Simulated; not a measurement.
BAs2: results and run times by method

BAs2 has 3 atoms, and is taken here as neutral and with spin multiplicity 2. A run at the CCSD(T)/def2-TZVPP level (127 basis functions) took 17 s, on 4 threads of an Arm Neoverse V1, building on an earlier run. Every run below took under a minute.

Neighbour distances: As–As 2.92 Å, B–As 1.85 Å. Single points, run with an electronic-structure code. Settings: unrestricted; no search from other starts; started from an earlier run. Each one ran with 4 threads of an Arm Neoverse V1.

Method        Basis                       Energy (hartree)  Correlation energy (hartree)  Dipole (D)  Wall time  Notes
LDA           def2-TZVP (127 functions)   −4489.69656       –                             –           1.1 s
PBE-D4        def2-TZVP (127 functions)   −4495.83877       –                             –           2.0 s
r²SCAN-D4     def2-TZVP (127 functions)   −4496.50386       –                             0.09        6.5 s      also forces
HF            def2-TZVP (127 functions)   −4493.02584       –                             –           2.5 s
BHLYP-D4      def2-TZVP (127 functions)   −4496.49099       –                             –           3.5 s
CAM-B3LYP-D4  def2-TZVP (127 functions)   −4496.75316       –                             –           3.7 s
r²SCAN0-D4    def2-TZVP (127 functions)   −4496.46928       –                             –           8.5 s
MP2           def2-TZVP (127 functions)   −4493.58120       −0.55536                      –           2.7 s      19 frozen orbitals
RPA@PBE       def2-TZVP (127 functions)   −4493.86010       −0.89516                      –           2.7 s      19 frozen orbitals
CCSD(T)       def2-TZVPP (127 functions)  −4493.63797       −0.61213                      –           17 s       19 frozen orbitals

No ratio to PBE-D4/def2-TZVP is drawn for the higher levels, because of different settings or a start from an earlier run. ⟨S²⟩ of the unrestricted determinant reaches 1.37, against 0.75 for a pure spin state.

The CCSD(T)/def2-TZVPP run was launched with:
    dft run in.yaml --threads 4 --pin off --events-out ev --progress --plain --max-ram 3916MiB

Each time is the wall time of a single run on a shared host, where other jobs can slow it. The program was a development build of December 2026, and later builds may differ in speed. The results hold for the settings shown, and need not be converged.
